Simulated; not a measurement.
# What HF and r²SCAN cost for CH5AlBeSn

CH5AlBeSn has 9 atoms, and is taken here as neutral and with spin multiplicity 1. A run at the r²SCAN-D4/def2-SVP level (92 basis functions) needed 5.1 s, on 1 thread of an Intel Xeon at 2.5 GHz (Skylake/Cascade Lake). Every run below took under ten seconds.

Neighbour distances include: Sn–C 2.24 Å, Be–Sn 2.41 Å, Al–C 1.98 Å, Be–Al 2.48 Å. Single points, run with an electronic-structure code. Each one ran with 1 thread of an Intel Xeon at 2.5 GHz (Skylake/Cascade Lake).
- r²SCAN-D4 (def2-SVP, 92 functions; no search from other starts; core potential): 5.1 s; energy −512.40610 hartree
- HF (STO-3G, 51 functions): 2.0 s; energy −6256.99211 hartree

No cost ratio is given, since the runs differ in settings.

The r²SCAN-D4/def2-SVP run was launched with `dft run input.yaml --threads 1 --pin off --max-ram 2610MiB --events-out events.jsonl --progress --plain --runs-dir runs`.

Each time is the wall time of a single run on a host shared with other jobs, which makes it rough. The times of the program are those of a development build of December 2026. Unless noted, its times include a search for a lower state from other starts. Results belong to these settings; their convergence is not shown here.
